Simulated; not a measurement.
# Timings for Cu4H4: PBE, PBE-QIDH and more

Cu4H4 has 8 atoms, and is taken here as neutral and with spin multiplicity 3, which need not be its ground state. A run at the PBE-QIDH/def2-TZVP level (204 basis functions) finished in 27 s, on 4 threads of an Arm Neoverse V2, building on an earlier run. Every run below took under a minute.

Neighbour distances: Cu–Cu 2.32 to 3.25 Å, Cu–H 1.59 to 1.63 Å. Single points, computed with an electronic-structure code. Settings: def2-TZVP (204 functions); unrestricted; no search from other starts. Hardware for each run: 4 threads of an Arm Neoverse V2.

| Method | Energy (hartree) | Wall time | Notes |
| --- | --- | --- | --- |
| PBE-D4 | −6563.53087 | 7.0 s | started from an earlier run |
| PBE0-D4 | −6563.47643 | 20 s |  |
| PBE-QIDH | −6562.30489 | 27 s | 36 frozen orbitals; started from an earlier run |

No ratio to PBE-D4 is drawn for PBE0-D4 or PBE-QIDH, because of different settings or a start from an earlier run.

The PBE-QIDH run was launched with `dft run in.yaml --threads 4 --pin off --events-out ev --progress --plain --max-ram 4787MiB`.

Times are wall-clock times, each measured once on a shared host, where other jobs can slow it. The program was a development build of December 2026, and later builds may differ in speed. The results hold for the settings shown, and need not be converged.
